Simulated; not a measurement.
# How long does r²SCAN take for RbBiF6?

The system is a crystal of composition RbBiF6. A relaxation of cell and atoms at the r²SCAN+rVV10 level (8 atoms, 6×6×4 k mesh) took 53 s, on 2 threads of an AMD EPYC 7R13 (Zen 3). Every run below took under a minute.

Starting cell: 8 atoms, space group P4/mmm, edges of 3.767, 3.767 and 8.255 Å, angles of 90°, 14.64 Å³ per atom. Relaxation of cell and atoms, run with an electronic-structure code. Settings: plane waves to 500 eV with PAW; a 6×6×4 k mesh; no spin polarisation. r²SCAN+rVV10 took 53 s on 2 threads of an AMD EPYC 7R13 (Zen 3). Result: relaxed volume 13.67 Å³/atom, no gap.

Starting cell: 8 atoms, space group P4/mmm, edges of 4.967, 4.967 and 6.444 Å, angles of 90°, 19.87 Å³ per atom. Relaxation of cell and atoms, computed with an electronic-structure code. Settings: plane waves to 420 eV with PAW; a 3×3×2 k mesh; no spin polarisation. PBE took 13 s on 1 thread of an AMD EPYC 9R45 (Zen 5). Result: relaxed volume 22.70 Å³/atom, no gap.

The r²SCAN+rVV10 run was launched with `dft run input.yaml --threads 2 --pin off --max-ram 20275MiB --backend cpu --events-out ev --progress --plain --runs-dir out`.

Times are wall-clock times, each measured once on a shared host, where other jobs can slow it. The times of the program are those of a development build of December 2026. The 3×3×2 mesh is coarse, and a denser one would cost more. Results belong to these settings; their convergence is not shown here.
